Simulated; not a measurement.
# How long does CCSD(T) take for CoI2?

CoI2 has 3 atoms, and is taken here with a charge of +1 and with spin multiplicity 5, which need not be its ground state. A run at the CCSD(T)/def2-SVP level (83 basis functions) finished in 12 s, on 4 threads of an Arm Neoverse V1, building on an earlier run. Every run below took under a minute.

Neighbour distances: Co–I 2.40 Å. Single points, run with an electronic-structure code. Settings: unrestricted; no search from other starts; core potential; started from an earlier run. Each one ran with 4 threads of an Arm Neoverse V1.

| Method | Basis | Energy (hartree) | Correlation energy (hartree) | Wall time | Notes |
| --- | --- | --- | --- | --- | --- |
| PBE-D4 | def2-TZVP (145 functions) | −1977.72906 | – | 2.7 s |  |
| r²SCAN-D4 | def2-TZVP (145 functions) | −1978.19880 | – | 7.0 s |  |
| PBE0-D4 | def2-TZVP (145 functions) | −1977.75770 | – | 8.0 s |  |
| CCSD(T) | def2-SVP (83 functions) | −1974.85817 | −0.53874 | 12 s | 13 frozen orbitals |

No ratio to PBE-D4/def2-TZVP is drawn for r²SCAN-D4/def2-TZVP, PBE0-D4/def2-TZVP or CCSD(T)/def2-SVP, because of different settings or a start from an earlier run. The T1 diagnostic reaches 0.055, so coupled cluster is less dependable here than usual.

The CCSD(T)/def2-SVP run was launched with `dft run in.yaml --threads 4 --pin off --events-out ev --progress --plain --max-ram 3916MiB`.

Each time is the wall time of a single run on a shared host, where other jobs can slow it. The program was a development build of December 2026, and later builds may differ in speed. The results hold for the settings shown, and need not be converged.
